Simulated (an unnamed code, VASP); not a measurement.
# SnSi23O48 at 3 levels of theory: results, times and hardware

The system is a supercell of composition SnSi23O48 with a charge of −1 per cell. A run at the HSE06 level (72 atoms, 1×1×1 k mesh) took 68 s in the unnamed code, on 8 threads of an Intel Xeon 6975P-C (Granite Rapids), building on an earlier run.

Cell: 72 atoms, edges of 10.042, 10.042 and 11.019 Å, angles of 90°, 90° and 120°, 13.36 Å³ per atom. Single points with forces, computed with the unnamed code. Settings: spin-polarised; total moment held. Each run used 8 threads of an Intel Xeon 6975P-C (Granite Rapids).

| Method | Basis | k mesh | Gap (eV) | Largest force (eV/Å) | Net moment (μB) | Wall time | Notes |
| --- | --- | --- | --- | --- | --- | --- | --- |
| PBE | PAW (an earlier set), 420 eV | 2×2×2 shifted | 0.68 | 0.107 | 1.00 | 34 s | started from an earlier run; also populations, field gradients and analysis of states |
| r²SCAN | PAW (an earlier set), 500 eV | 1×1×1 | 1.18 | 0.420 | 1.00 | 11 s |  |
| HSE06 | PAW (an earlier set), 420 eV | 1×1×1 | 1.91 | 0.592 | 1.00 | 68 s | started from an earlier run; also populations, field gradients and analysis of states |

No ratio to PBE is drawn for r²SCAN or HSE06, since the runs differ in settings.

The cell is the same as above. Single points with forces, stress and populations, computed with VASP 6.6.1. Settings: a 1×1×1 k mesh; spin-polarised; total moment held.

| Method | Basis | Largest force (eV/Å) | Net moment (μB) | Hardware | Notes |
| --- | --- | --- | --- | --- | --- |
| PBE | PAW (O, Si, Sn_d), 520 eV | 0.102 | 1.00 | 1 × NVIDIA H100 + 1 MPI rank, AMD EPYC 7R13 (Zen 3) |  |
| r²SCAN | PAW (O, Si, Sn_d), 580 eV | 0.365 | 1.00 | 1 × NVIDIA H100 + 4 MPI ranks, AMD EPYC 7R13 (Zen 3) | also fields on a grid |

The HSE06 run was launched with `dft run input.yaml --threads 8 --pin off --max-ram 19783MiB --backend cpu --events-out ev --progress --plain --runs-dir out`.

Times are wall-clock times, each measured once on a shared host, where other jobs can slow it. The times of the unnamed code are those of a development build of December 2026. With spin, its times can include a search for a lower state. Gaps lie between the cell's highest filled and lowest empty level on the k mesh. The 1×1×1 mesh is coarse, and a denser one would cost more. The results hold for the settings shown, and need not be converged.
